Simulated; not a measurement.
# What r²SCAN and CCSD(T) cost for C4H10Si2

C4H10Si2 (SMILES C#CC[SiH2]C[SiH3]) has 16 atoms, and is taken here as neutral and with spin multiplicity 1. A run at the CCSD(T)/def2-SVP level (142 basis functions) finished in 16 s, on 2 threads of an Intel Xeon 6975P-C (Granite Rapids).

Neighbour distances: Si–C 1.88 to 1.90 Å, C–C 1.21 to 1.45 Å, Si–H 1.49 to 1.50 Å, C–H 1.07 to 1.10 Å. Single points, computed with an electronic-structure code. Each one ran with 2 threads of an Intel Xeon 6975P-C (Granite Rapids).
- MP2 (def2-TZVPP, 348 functions; 14 frozen orbitals): 12 s; energy −736.09392 hartree, correlation energy −0.90652 hartree
- CCSD(T) (def2-SVP, 142 functions; 14 frozen orbitals): 16 s; energy −735.65245 hartree, correlation energy −0.84345 hartree

No ratio is drawn from the two times, since the runs differ in settings.

Another geometry was used too. Neighbour distances: Si–C 1.90 to 1.91 Å, C–C 1.20 to 1.44 Å, Si–H 1.46 to 1.47 Å, C–H 1.05 to 1.09 Å. Single point, run with an electronic-structure code. Settings: def2-SVP (142 functions); no search from other starts. r²SCAN-D4 took 2.7 s on 2 threads of an Intel Xeon 6975P-C (Granite Rapids). Result: energy −736.91086 hartree, HOMO–LUMO gap 6.73 eV.

The CCSD(T)/def2-SVP run was launched with `dft run input.yaml --threads 2 --pin off --max-ram 5220MiB --events-out events.jsonl --progress --plain --runs-dir runs`.

Each time is the wall time of a single run on a host shared with other jobs, which makes it rough. The times of the program are those of a development build of December 2026. Unless noted, its times include a search for a lower state from other starts. Results belong to these settings; their convergence is not shown here.
